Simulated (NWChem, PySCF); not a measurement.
CH6AlAs: results and run times by method

CH6AlAs (SMILES C[AsH][AlH2]) has 9 atoms, and is taken here as neutral and with spin multiplicity 1. A run at the CCSD(T)/def2-SVP level (94 basis functions) took 37 s in PySCF, on 1 thread of an Intel Xeon at 2.7 GHz.

Neighbour distances include: Al–As 2.42 Å, C–As 1.98 Å, As–H 1.52 Å, Al–H 1.59 Å. Single points, computed with PySCF 2.14.0. Hardware for each run: 1 thread of an Intel Xeon at 2.7 GHz.

Method   Basis                    Energy (hartree)  Correlation energy (hartree)  HOMO–LUMO gap (eV)  Dipole (D)  Wall time  Notes
r²SCAN   6-31G (61 functions)     −2519.51932       –                             3.56                1.36        41 s       also forces
HF       def2-SVP (94 functions)  −2517.08602       –                             9.95                1.11        12 s       also forces
B3LYP    6-31G* (81 functions)    −2519.77474       –                             4.52                1.17        39 s       Cartesian functions; also forces
PBE0     def2-SVP (94 functions)  −2519.18469       –                             4.95                1.07        47 s       also forces
MP2      def2-SVP (94 functions)  −2517.53705       −0.45103                      –                   –           30 s       15 frozen orbitals; also forces
CCSD(T)  def2-SVP (94 functions)  −2517.59013       −0.50411                      –                   –           37 s       15 frozen orbitals

On like hardware and at like settings, MP2/def2-SVP took about 0.65 times as long as PBE0/def2-SVP. A ratio under one can come from fewer iterations or a quieter host. No ratio to PBE0/def2-SVP is drawn for CCSD(T)/def2-SVP, since the runs differ in settings. MP2/def2-SVP gives 89 % of the correlation energy of CCSD(T)/def2-SVP.

The geometry is the same as above. Single points with forces, computed with NWChem 7.3.0. Each one ran with 1 thread of an AMD EPYC 9R45 (Zen 5).

Method   Basis                          Energy (hartree)  HOMO–LUMO gap (eV)  Dipole (D)  Notes
FT97     6-31G*/LANL2DZ (54 functions)  −290.19241        3.23                1.25        core potential; Cartesian functions
PBE0-D2  DGauss-DZVP                    −2519.06520       –                   –

The CCSD(T)/def2-SVP run was launched with:
    OMP_NUM_THREADS=1 python job.py

Times are wall-clock times, each measured once on a shared host, where other jobs can slow it. Results belong to these settings; their convergence is not shown here.
